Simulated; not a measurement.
# C3H6O2: results and run times by method

C3H6O2 has 11 atoms, and is taken here with a charge of −1 and with spin multiplicity 2. A run at the PBE-QIDH/6-31G* level (82 basis functions) took 3.8 s, on 4 threads of an Arm Neoverse V2.

Neighbour distances: C–O 1.20 to 1.39 Å, C–C 1.50 to 1.52 Å, O–H 0.97 Å, C–H 1.09 to 1.11 Å. Single points with forces, computed with an electronic-structure code. Settings: unrestricted. Hardware for each run: 4 threads of an Arm Neoverse V2.

| Method | Basis | Energy (hartree) | Wall time | Notes |
| --- | --- | --- | --- | --- |
| PBE0 | 6-31G (57 functions) | −267.90908 | 0.75 s | density fitting |
| PBE-QIDH | 6-31G* (82 functions) | −267.86386 | 3.8 s | 5 frozen orbitals |

No ratio is drawn from the two times, since the runs differ in settings.

The PBE-QIDH/6-31G* run was launched with `dft run in.yaml --threads 4 --pin off --events-out ev --progress --plain --max-ram 10444MiB`.

Times are wall-clock times, each measured once on a shared host, where other jobs can slow it. The program was a development build of December 2026, and later builds may differ in speed. Unless noted, its times include a search for a lower state from other starts. Results belong to these settings; their convergence is not shown here.
